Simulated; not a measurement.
# The cost of calculations on C4H9BGeSi

C4H9BGeSi (SMILES BC1=CC=C[SiH]1[GeH3]) has 16 atoms, and is taken here as neutral and with spin multiplicity 1. A run at the CCSD(T)/def2-SVP level (165 basis functions) took 2.4 min, on 2 threads of an Intel Xeon at 2.5 GHz (Skylake/Cascade Lake). Every run below took under five minutes.

Neighbour distances include: Ge–Si 2.41 Å, Si–C 1.89 Å, C–C 1.36 to 1.47 Å, B–C 1.53 Å. Single points, run with an electronic-structure code. Hardware for each run: 2 threads of an Intel Xeon at 2.5 GHz (Skylake/Cascade Lake).

| Method | Basis | Energy (hartree) | Correlation energy (hartree) | Wall time | Notes |
| --- | --- | --- | --- | --- | --- |
| MP2 | def2-TZVPP (371 functions) | −2546.83439 | −1.10783 | 65 s | 19 frozen orbitals |
| CCSD(T) | def2-SVP (165 functions) | −2546.19802 | −1.03389 | 2.4 min | 19 frozen orbitals |

No ratio is drawn from the two times, since the runs differ in settings.

Another geometry was used too. Neighbour distances include: Ge–Si 2.34 Å, Si–C 1.88 to 1.90 Å, C–C 1.34 to 1.44 Å, B–C 1.53 Å. Single point, computed with an electronic-structure code. Settings: def2-SVP (165 functions); no search from other starts. r²SCAN-D4 took 8.4 s on 2 threads of an Intel Xeon at 2.5 GHz (Skylake/Cascade Lake). Result: energy −2548.49911 hartree, HOMO–LUMO gap 3.14 eV.

The CCSD(T)/def2-SVP run was launched with `dft run input.yaml --threads 2 --pin off --max-ram 5220MiB --events-out events.jsonl --progress --plain --runs-dir runs`.

Times are wall-clock times, each measured once on a shared host, where other jobs can slow it. The program was a development build of December 2026, and later builds may differ in speed. Unless noted, its times include a search for a lower state from other starts. The results hold for the settings shown, and need not be converged.
